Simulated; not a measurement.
How long does PBE0 take for GaNH2Cl2?

GaNH2Cl2 has 6 atoms, and is taken here with a charge of −1 and with spin multiplicity 2. A run at the PBE0/def2-TZVPD level (201 basis functions) took 5.1 s, on 2 threads of an Intel Xeon 6975P-C (Granite Rapids).

Neighbour distances: Ga–Cl 2.13 Å, Ga–N 1.79 Å, N–H 1.01 Å. Single point, run with an electronic-structure code. Settings: def2-TZVPD (201 functions); unrestricted; no search from other starts. PBE0 took 5.1 s on 2 threads of an Intel Xeon 6975P-C (Granite Rapids). Result: energy −2900.78376 hartree.

Neighbour distances: Ga–Cl 2.13 Å, Ga–N 1.79 Å, N–H 1.01 Å. Single point with forces, computed with an electronic-structure code. Settings: cc-pVTZ (169 functions); restricted open-shell. BLYP took 5.5 s on 4 threads of an Arm Neoverse V1. Result: energy −2901.46914 hartree.

The PBE0/def2-TZVPD run was launched with:
    dft run input.yaml --threads 2 --pin off --max-ram 5220MiB --events-out events.jsonl --progress --plain --runs-dir runs

Each time is the wall time of a single run on a host shared with other jobs, which makes it rough. The times of the program are those of a development build of December 2026. Unless noted, its times include a search for a lower state from other starts. The results hold for the settings shown, and need not be converged.
